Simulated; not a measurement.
# W2B: results and run times by method

The system is a crystal of composition W2B. A run at the r²SCAN level (3 atoms, 12×12×8 k mesh) finished in 15 s, on 1 thread of an Intel Xeon Platinum 8375C (Ice Lake). Every run below took under five minutes.

Cell: 3 atoms, space group P-3m1, edges of 3.091, 3.091 and 4.735 Å, angles of 90°, 90° and 120°, 13.06 Å³ per atom. Single points with forces and stress, run with an electronic-structure code. Settings: a 12×12×8 k mesh; no spin polarisation. Each run used 1 thread of an Intel Xeon Platinum 8375C (Ice Lake).

| Method | Basis | Gap (eV) | Pressure (GPa) | Largest force (eV/Å) | Wall time | Notes |
| --- | --- | --- | --- | --- | --- | --- |
| PBE | PAW, 420 eV | none | 0.0 | 0.000 | 73 s | also bands on a path, DOS, Bader charges, populations and fields on a grid |
| r²SCAN | PAW, 500 eV | none | −4.3 | 0.050 | 15 s |  |

No ratio is drawn from the two times, since the runs differ in settings.

The r²SCAN run was launched with `dft run input.yaml --threads 1 --pin off --max-ram 2560MiB --backend cpu --events-out ev --progress --plain --runs-dir out`.

Each time is the wall time of a single run on a host shared with other jobs, which makes it rough. The times of the program are those of a development build of December 2026. The results hold for the settings shown, and need not be converged.
